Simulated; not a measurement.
# What HF and r²SCAN cost for C2H6S2

C2H6S2 (SMILES CC[SH]=S) has 10 atoms, and is taken here as neutral and with spin multiplicity 1. A run at the r²SCAN-D4/def2-SVP level (94 basis functions) took 1.2 s, on 2 threads of an Arm Neoverse V2. Every run below took under ten seconds.

Neighbour distances include: S–S 1.94 Å, C–S 1.87 Å, C–C 1.51 Å, S–H 1.39 Å. Single points, run with an electronic-structure code. Each run used 2 threads of an Arm Neoverse V2.
- r²SCAN-D4 (def2-SVP, 94 functions; no search from other starts): 1.2 s; energy −875.75495 hartree
- HF (STO-3G, 34 functions): 0.12 s; energy −864.54374 hartree

No cost ratio is given, since the runs differ in settings.

The r²SCAN-D4/def2-SVP run was launched with `dft run input.yaml --threads 2 --pin off --max-ram 4350MiB --events-out events.jsonl --progress --plain --runs-dir runs`.

Each time is the wall time of a single run on a shared host, where other jobs can slow it. The times of the program are those of a development build of December 2026. Unless noted, its times include a search for a lower state from other starts. The results hold for the settings shown, and need not be converged.
